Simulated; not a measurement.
How long does PBE0 take for AuAg2?

AuAg2 has 3 atoms, and is taken here with a charge of −1 and with spin multiplicity 3, which need not be its ground state. A run at the PBE0-D4/def2-TZVPD level (123 basis functions) needed 4.3 s, on 4 threads of an Arm Neoverse V1. Every run below took under ten seconds.

Neighbour distances: Au–Ag 2.69 Å, Ag–Ag 2.60 Å. Single points, computed with an electronic-structure code. Settings: def2-TZVPD (123 functions); unrestricted; no search from other starts; core potential. Each one ran with 4 threads of an Arm Neoverse V1.

Method     Energy (hartree)  Wall time  Notes
PBE-D4     −429.89138        2.1 s      started from an earlier run
r²SCAN-D4  −429.97678        6.5 s      started from an earlier run
PBE0-D4    −429.79431        4.3 s

No ratio to PBE-D4 is drawn for r²SCAN-D4 or PBE0-D4, because of different settings or a start from an earlier run. The highest filled level lies above zero in at least one run, where the extra charge is then held only by the finite basis.

The PBE0-D4 run was launched with:
    dft run in.yaml --threads 4 --pin off --events-out ev --progress --plain --max-ram 3916MiB

Each time is the wall time of a single run on a shared host, where other jobs can slow it. The program was a development build of December 2026, and later builds may differ in speed. The results hold for the settings shown, and need not be converged.
